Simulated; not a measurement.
# What PBE and CCSD(T) cost for C3H5BrSi

C3H5BrSi (SMILES [SiH3]C1=C(Br)C1) has 10 atoms, and is taken here as neutral and with spin multiplicity 1. A run at the CCSD(T)/def2-TZVPP level (253 basis functions) needed 4.0 min, on 4 threads of an Arm Neoverse V1. Every run below took under five minutes.

Neighbour distances include: C–Br 1.84 Å, Si–C 1.83 Å, C–C 1.29 to 1.55 Å, Si–H 1.48 to 1.49 Å. Single points, run with an electronic-structure code. Each run used 4 threads of an Arm Neoverse V1.

| Method | Basis | Energy (hartree) | Correlation energy (hartree) | HOMO–LUMO gap (eV) | Dipole (D) | Wall time | Notes |
| --- | --- | --- | --- | --- | --- | --- | --- |
| PBE-D4 | def2-TZVPP (253 functions) | −2980.24963 | – | 4.37 | 0.54 | 3.0 s | also forces |
| r²SCAN-D4 | def2-TZVPP (253 functions) | −2980.82200 | – | 4.74 | 0.61 | 6.5 s | also forces |
| PBE0-D4 | def2-TZVPP (253 functions) | −2980.37723 | – | 6.41 | – | 4.0 s |  |
| ωB97M-V | def2-TZVPP (253 functions) | −2980.71144 | – | 10.60 | 0.60 | 15 s | also forces |
| ωB97X-V | def2-TZVPP (253 functions) | −2980.61811 | – | 10.82 | – | 10 s |  |
| B2PLYP | def2-TZVPP (253 functions) | −2980.32153 | – | – | – | 7.5 s | 17 frozen orbitals |
| MP2 | def2-QZVPP (480 functions) | −2979.11807 | −1.23471 | – | – | 30 s | 17 frozen orbitals |
| CCSD(T) | def2-TZVPP (253 functions) | −2978.77463 | −0.95448 | – | – | 4.0 min | 17 frozen orbitals |

With matching settings and hardware, r²SCAN-D4/def2-TZVPP took about 2.2 times as long as PBE-D4/def2-TZVPP, and ωB97M-V/def2-TZVPP about 4.8 times. No ratio to PBE-D4/def2-TZVPP is drawn for the other higher levels, since the runs differ in settings.

The CCSD(T)/def2-TZVPP run was launched with `dft run in.yaml --threads 4 --pin off --events-out ev --progress --plain --max-ram 10444MiB`.

Times are wall-clock times, each measured once on a shared host, where other jobs can slow it. The times of the program are those of a development build of December 2026. Unless noted, its times include a search for a lower state from other starts. Results belong to these settings; their convergence is not shown here.
